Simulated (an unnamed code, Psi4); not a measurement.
Timings for AlH2OF

AlH2OF (SMILES [OH][AlH][F]) has 5 atoms, and is taken here as neutral and with spin multiplicity 3, which need not be its ground state.

Neighbour distances: Al–F 1.65 Å, Al–O 1.63 Å, Al–H 1.49 Å, O–H 0.95 Å. Single points, run with the unnamed code. Settings: STO-3G (21 functions); unrestricted. Each one ran with 1 thread of an Arm Neoverse V2.

Method    Energy (hartree)  Correlation energy (hartree)  Wall time  Notes
BLYP      −412.94211        –                             6.6 s
SVWN5     −410.72669        –                             3.6 s
r²SCAN    −412.93927        –                             17 s
HF        −411.80788        –                             0.26 s
B3LYP     −413.00685        –                             3.3 s
HSE06     −412.73360        –                             6.6 s
ωB97M-V   −413.01988        –                             41 s
B2PLYP    −412.65878        –                             3.6 s      7 frozen orbitals
MP2       −411.86538        −0.05749                      0.44 s     7 frozen orbitals
RPA@PBE   −411.99682        −0.29533                      9.3 s      7 frozen orbitals
CCSD(T)   −411.89283        −0.08495                      0.72 s     7 frozen orbitals
CCSDT     −411.89417        −0.08628                      2.4 s      7 frozen orbitals
CCSDT(Q)  −411.89466        −0.08677                      2.8 s      7 frozen orbitals
full CI   −411.89437        –                             45 s       7 frozen orbitals

No ratio to BLYP is drawn for the higher levels, because of different settings or searches for a lower state. CCSDT(Q) lies 1.83 millihartree below CCSD(T).

The geometry is the same as above. Single points, run with Psi4 1.11. Settings: def2-TZVP (111 functions); unrestricted.

Method  Energy (hartree)  Dipole (D)  Notes
PBE     −418.35408        3.30
r²SCAN  −418.55100        2.77        also forces
M06-2X  −418.56297        3.08        also forces

No ratio to PBE is drawn for r²SCAN or M06-2X, since the runs differ in hardware or settings.

The M06-2X/def2-TZVP run was launched with:
    psi4 -n 1 job.inp job.out

Times are wall-clock times, each measured once on a shared host, where other jobs can slow it. The times of the unnamed code are those of a development build of December 2026. Unless noted, its times include a search for a lower state from other starts. Results belong to these settings; their convergence is not shown here.
